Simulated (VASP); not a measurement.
# How long does r²SCAN take for Mg3CdO4?

The system is a crystal of composition Mg3CdO4. A run at the r²SCAN level (8 atoms, 3×3×3 k mesh) took 39 s in VASP, with 1 MPI rank on an Intel Xeon Platinum 8488C (Sapphire Rapids). Every run below took under a minute.

Cell: 8 atoms, space group Pm-3m, edges of 4.447 Å, angles of 90°, 10.99 Å³ per atom. Single points, run with VASP 6.6.1. Settings: plane waves to 520 eV with PAW (Cd, Mg, O); no spin polarisation.
- PBEsol (4×4×4 mesh): 31 s with 1 MPI rank on an Intel Xeon Platinum 8259CL (Cascade Lake); gap 0.96 eV, pressure −5.0 GPa
- r²SCAN (3×3×3 mesh): 39 s with 1 MPI rank on an Intel Xeon Platinum 8488C (Sapphire Rapids); gap 2.41 eV, pressure −5.4 GPa

No ratio is drawn from the two times, since the runs differ in hardware and settings. The time of r²SCAN includes a first step with PBE, which took 8.5 s.

Each step of the r²SCAN run was launched with `mpirun -np 1 vasp_std > vasp.out`.

Each time is the wall time of a single run on a host shared with other jobs, which makes it rough. Gaps are read on the k mesh, which can miss the band edges. The results hold for the settings shown, and need not be converged.
